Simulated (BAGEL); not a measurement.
# Timings for C3H4N: HF, B3LYP and more

C3H4N (SMILES C[c+]1cn1) has 8 atoms, and is taken here with a charge of +1 and with spin multiplicity 1. A run at the B3LYP/6-311+G** level (112 basis functions) needed 7.8 s in BAGEL, on 1 thread of an Arm Neoverse V2. Every run below took under ten seconds.

Neighbour distances: C–N 1.31 to 1.36 Å, C–C 1.38 to 1.41 Å, C–H 1.07 to 1.10 Å. Single points, run with BAGEL 1.2.2. Settings: 6-311+G** (112 functions); density fitting with qzvpp-jkfit. Each one ran with 1 thread of an Arm Neoverse V2.

| Method | Energy (hartree) | HOMO–LUMO gap (eV) | Wall time |
| --- | --- | --- | --- |
| HF | −170.07283 | 15.26 | 1.0 s |
| B3LYP | −171.13256 | 6.47 | 7.8 s |
| PBE0 | −170.92574 | 6.98 | 7.5 s |

No ratio to HF is drawn for B3LYP or PBE0, because of a very short run.

The B3LYP run was launched with `BAGEL_NUM_THREADS=1 BAGEL input.json > input.out`.

Times are wall-clock times, each measured once on a host shared with other jobs, which makes it rough. Results belong to these settings; their convergence is not shown here.
